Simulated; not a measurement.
# The cost of calculations on C3H3AlO

C3H3AlO has 8 atoms, and is taken here as neutral and with spin multiplicity 1. A run at the CCSD(T)/def2-SVP level (89 basis functions) took 13 s, on 1 thread of an Intel Xeon at 2.5 GHz (Skylake/Cascade Lake). Every run below took under a minute.

Neighbour distances: Al–O 1.75 Å, C–O 1.29 Å, C–C 1.23 to 1.47 Å, C–H 1.11 Å. Single points, run with an electronic-structure code. Hardware for each run: 1 thread of an Intel Xeon at 2.5 GHz (Skylake/Cascade Lake).

| Method | Basis | Energy (hartree) | Correlation energy (hartree) | HOMO–LUMO gap (eV) | Dipole (D) | Wall time | Notes |
| --- | --- | --- | --- | --- | --- | --- | --- |
| PBE0 | def2-TZVPD (221 functions) | −433.47998 | – | 4.99 | 1.09 | 24 s | also forces |
| MP2 | def2-TZVPP (208 functions) | −432.93553 | −0.75739 | – | – | 15 s | 9 frozen orbitals |
| CCSD(T) | def2-SVP (89 functions) | −432.54759 | −0.67173 | – | – | 13 s | 9 frozen orbitals |

No ratio to PBE0/def2-TZVPD is drawn for MP2/def2-TZVPP or CCSD(T)/def2-SVP, since the runs differ in settings.

Another geometry was used too. Neighbour distances: Al–O 1.66 Å, C–O 1.29 Å, C–C 1.20 to 1.45 Å, C–H 1.09 Å. Single point, computed with an electronic-structure code. Settings: def2-SVP (89 functions); no search from other starts. r²SCAN-D4 took 4.8 s on 1 thread of an Intel Xeon at 2.5 GHz (Skylake/Cascade Lake). Result: energy −433.37398 hartree.

The CCSD(T)/def2-SVP run was launched with `dft run input.yaml --threads 1 --pin off --max-ram 2610MiB --events-out events.jsonl --progress --plain --runs-dir runs`.

Each time is the wall time of a single run on a host shared with other jobs, which makes it rough. The times of the program are those of a development build of December 2026. Unless noted, its times include a search for a lower state from other starts. Results belong to these settings; their convergence is not shown here.
